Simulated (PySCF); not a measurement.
# What mPW1PW91 and PBE0 cost for C4H11BrSi

C4H11BrSi (SMILES CC([SiH3])C(C)Br) has 17 atoms, and is taken here as neutral and with spin multiplicity 1. An NMR calculation at the PBE0/pcSseg-1 level (188 basis functions) took 32 s in PySCF, on 1 thread of an Arm Neoverse V1. Every run below took under a minute.

Neighbour distances include: C–Br 2.00 Å, Si–C 1.92 Å, C–C 1.51 to 1.53 Å, Si–H 1.46 Å. NMR calculations, run with PySCF 2.14.0 (with in-house routines). Settings: pcSseg-1 (188 functions); density fitting. Each run used 1 thread of an Arm Neoverse V1.
- PBE0 (also field gradients): 32 s; mean C shielding 146.9 ppm, mean H shielding 29.30 ppm, HOMO–LUMO gap 7.57 eV
- mPW1PW91 (continuum solvent, acetone): 27 s; mean C shielding 145.1 ppm, mean H shielding 29.28 ppm, HOMO–LUMO gap 7.75 eV

No cost ratio is given, since the runs differ in settings.

Times are wall-clock times, each measured once on a shared host, where other jobs can slow it. Results belong to these settings; their convergence is not shown here.
